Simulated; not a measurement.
# Timings for CH6FGa: BLYP and B3LYP

CH6FGa has 9 atoms, and is taken here as neutral and with spin multiplicity 1. A geometry optimisation at the B3LYP-D4/def2-SVP level (90 basis functions) took 18 s, on 2 threads of an Arm Neoverse V2. Every run below took under a minute.

Neighbour distances at the start: Ga–C 1.98 Å, Ga–H 1.57 to 1.58 Å, F–H 0.93 Å, C–H 1.10 Å. No bond of normal length joins CH5Ga and HF, which come within 1.86 Å. Geometry optimisation, computed with an electronic-structure code. Settings: def2-SVP (90 functions). B3LYP-D4 took 18 s on 2 threads of an Arm Neoverse V2. Result: energy −2066.10087 hartree, dipole 1.12 D.

Neighbour distances at the start: Ga–C 1.99 Å, Ga–H 1.58 Å, F–H 0.94 Å, C–H 1.11 Å. No bond of normal length joins CH5Ga and HF, which come within 1.95 Å. Geometry optimisation, run with an electronic-structure code. Settings: def2-SVP (90 functions). BLYP-D4 took 9.8 s on 2 threads of an Arm Neoverse V2. Result: energy −2066.06329 hartree, dipole 2.20 D.

The B3LYP-D4 run was launched with `dft run input.yaml --threads 2 --pin off --max-ram 3072MiB --backend cpu --events-out ev --progress --plain --runs-dir out`.

Times are wall-clock times, each measured once on a host shared with other jobs, which makes it rough. The program was a development build of December 2026, and later builds may differ in speed. Unless noted, its times include a search for a lower state from other starts. The results hold for the settings shown, and need not be converged.
